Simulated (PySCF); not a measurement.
# What KT2 and PBE0 cost for C4H8BFO2

C4H8BFO2 (SMILES COB(C=CF)OC) has 16 atoms, and is taken here as neutral and with spin multiplicity 1. An NMR calculation at the PBE0/pcSseg-1 level (176 basis functions) took 42 s in PySCF, on 1 thread of an Arm Neoverse N1. Every run below took under a minute.

Neighbour distances include: C–F 1.33 Å, C–O 1.40 Å, B–O 1.36 Å, C–C 1.33 Å. NMR calculations, computed with PySCF 2.14.0 (with in-house routines). Settings: pcSseg-1 (176 functions); density fitting. Hardware for each run: 1 thread of an Arm Neoverse N1.
- KT2: 50 s; mean C shielding 92.9 ppm, mean H shielding 26.91 ppm, HOMO–LUMO gap 4.81 eV
- PBE0 (also field gradients): 42 s; mean C shielding 89.2 ppm, mean H shielding 27.01 ppm, HOMO–LUMO gap 6.97 eV

No ratio is drawn from the two times, since the runs differ in settings.

Times are wall-clock times, each measured once on a host shared with other jobs, which makes it rough. The results hold for the settings shown, and need not be converged.
